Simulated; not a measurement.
# What PBE and r²SCAN cost for SmScSi

The system is a crystal of composition SmScSi. A run at the r²SCAN level (6 atoms, 6×6×6 k mesh) finished in 8.6 min, on 2 threads of an Intel Xeon Platinum 8488C (Sapphire Rapids), building on an earlier run.

Cell: 6 atoms, space group I4/mmm, edges of 8.342 Å, angles of 150.4°, 150.4° and 42.3°, 23.48 Å³ per atom. Single point with forces and stress, computed with an electronic-structure code. Settings: plane waves to 420 eV with PAW; a 5×5×7 k mesh; spin-polarised. PBE+U (U = 6.5 eV on Sm) took 11 min on 2 threads of an Intel Xeon at 2.7 GHz. Result: no gap, pressure 6.5 GPa, net moment 12.23 μB.

Another cell: 6 atoms, space group I4/mmm, edges of 8.232 Å, angles of 150.4°, 150.4° and 42.3°, 22.57 Å³ per atom. Single point with forces, stress, bands on a path, DOS, Bader charges, populations and fields on a grid, computed with an electronic-structure code. Settings: plane waves to 500 eV with PAW; a 6×6×6 k mesh; spin-polarised; symmetry off; started from an earlier run. r²SCAN took 8.6 min on 2 threads of an Intel Xeon Platinum 8488C (Sapphire Rapids). Result: no gap, pressure 7.1 GPa, net moment 12.30 μB.

The r²SCAN run was launched with `dft run input.yaml --threads 2 --pin off --max-ram 5120MiB --backend cpu --events-out ev --progress --plain --runs-dir out`.

Times are wall-clock times, each measured once on a shared host, where other jobs can slow it. The times of the program are those of a development build of December 2026. Some runs may not have reached the lowest state. The results hold for the settings shown, and need not be converged.
